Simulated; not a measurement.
C6H3F2O3S at 2 levels of theory: results, times and hardware

C6H3F2O3S (SMILES O=S(=O)([O-])c1ccc(F)cc1F) has 15 atoms, and is taken here with a charge of −1 and with spin multiplicity 3, which need not be its ground state. A run at the PBE0-D4/def2-SVP level (187 basis functions) needed 11 s, on 4 threads of an Intel Xeon Platinum 8488C (Sapphire Rapids).

Neighbour distances include: S–O 1.48 to 1.49 Å, C–S 1.83 Å, C–F 1.34 to 1.35 Å, C–C 1.39 to 1.40 Å. Single points, computed with an electronic-structure code. Settings: def2-SVP (187 functions); unrestricted; no search from other starts. Each one ran with 4 threads of an Intel Xeon Platinum 8488C (Sapphire Rapids).

Method   Energy (hartree)  Wall time  Notes
PBE-D4   −1052.40034       6.0 s      started from an earlier run
PBE0-D4  −1052.41576       11 s

No ratio is drawn from the two times, since the runs differ in settings. The highest filled level lies above zero in at least one run, where the extra charge is then held only by the finite basis.

The PBE0-D4 run was launched with:
    dft run in.yaml --threads 4 --pin off --events-out ev --progress --plain --max-ram 6963MiB

Times are wall-clock times, each measured once on a host shared with other jobs, which makes it rough. The program was a development build of December 2026, and later builds may differ in speed. The results hold for the settings shown, and need not be converged.
